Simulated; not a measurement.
# The cost of calculations on In6

In6 has 6 atoms, and is taken here with a charge of −1 and with spin multiplicity 2. A run at the PBE0-D4/def2-TZVPD level (336 basis functions) finished in 44 s, on 4 threads of an Arm Neoverse V2, building on an earlier run. Every run below took under a minute.

Neighbour distances: In–In 2.91 to 2.98 Å. Single points, run with an electronic-structure code. Settings: def2-TZVPD (336 functions); unrestricted; no search from other starts; core potential; started from an earlier run. Hardware for each run: 4 threads of an Arm Neoverse V2.
- PBE-D4 (also forces): 18 s; energy −1141.12961 hartree
- r²SCAN-D4: 54 s; energy −1141.50537 hartree
- PBE0-D4: 44 s; energy −1141.08942 hartree

No ratio to PBE-D4 is drawn for r²SCAN-D4 or PBE0-D4, since the runs differ in settings.

The PBE0-D4 run was launched with `dft run in.yaml --threads 4 --pin off --events-out ev --progress --plain --max-ram 6963MiB`.

Times are wall-clock times, each measured once on a host shared with other jobs, which makes it rough. The program was a development build of December 2026, and later builds may differ in speed. Results belong to these settings; their convergence is not shown here.
